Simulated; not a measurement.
# The cost of calculations on AlSiH2TeF

AlSiH2TeF (SMILES [F][AlH-]1[Si+]=[TeH]1) has 6 atoms, and is taken here as neutral and with spin multiplicity 1. A run at the r²SCAN-D4/def2-SVP level (86 basis functions) took 4.5 s, on 1 thread of an Intel Xeon at 2.5 GHz (Skylake/Cascade Lake). Every run below took under ten seconds.

Neighbour distances include: Si–Te 2.52 Å, Al–Te 2.95 Å, Al–Si 2.41 Å, Al–F 1.67 Å. Single points, run with an electronic-structure code. Hardware for each run: 1 thread of an Intel Xeon at 2.5 GHz (Skylake/Cascade Lake).
- r²SCAN-D4 (def2-SVP, 86 functions; no search from other starts; core potential): 4.5 s; energy −900.78382 hartree
- HF (STO-3G, 52 functions): 1.6 s; energy −7170.94170 hartree

No cost ratio is given, since the runs differ in settings.

The r²SCAN-D4/def2-SVP run was launched with `dft run input.yaml --threads 1 --pin off --max-ram 2610MiB --events-out events.jsonl --progress --plain --runs-dir runs`.

Each time is the wall time of a single run on a shared host, where other jobs can slow it. The program was a development build of December 2026, and later builds may differ in speed. Unless noted, its times include a search for a lower state from other starts. The results hold for the settings shown, and need not be converged.
